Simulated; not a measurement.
# Ga2N2H6F2: results and run times by method

Ga2N2H6F2 has 12 atoms, and is taken here as neutral and with spin multiplicity 1. A run at the CCSD(T)/def2-SVP level (150 basis functions) finished in 99 s, on 2 threads of an Arm Neoverse V1. Every run below took under five minutes.

Neighbour distances include: Ga–Ga 2.97 Å, Ga–F 1.76 to 1.99 Å, Ga–N 1.83 to 2.01 Å, Ga–H 1.55 Å. Single points, computed with an electronic-structure code. Hardware for each run: 2 threads of an Arm Neoverse V1.
- MP2 (def2-TZVPP, 304 functions; 22 frozen orbitals): 18 s; energy −4159.50844 hartree, correlation energy −1.40724 hartree
- CCSD(T) (def2-SVP, 150 functions; 22 frozen orbitals): 99 s; energy −4158.41768 hartree, correlation energy −1.19972 hartree

No cost ratio is given, since the runs differ in settings.

Another geometry was used too. Neighbour distances include: Ga–Ga 2.97 Å, Ga–F 1.74 to 2.03 Å, Ga–N 1.83 to 2.05 Å, Ga–H 1.50 to 1.52 Å. Single point, run with an electronic-structure code. Settings: def2-SVP (150 functions); no search from other starts. r²SCAN-D4 took 4.2 s on 2 threads of an Arm Neoverse V1. Result: energy −4161.80047 hartree, HOMO–LUMO gap 5.93 eV.

The CCSD(T)/def2-SVP run was launched with `dft run input.yaml --threads 2 --pin off --max-ram 6090MiB --events-out events.jsonl --progress --plain --runs-dir runs`.

Each time is the wall time of a single run on a shared host, where other jobs can slow it. The times of the program are those of a development build of December 2026. Unless noted, its times include a search for a lower state from other starts. The results hold for the settings shown, and need not be converged.
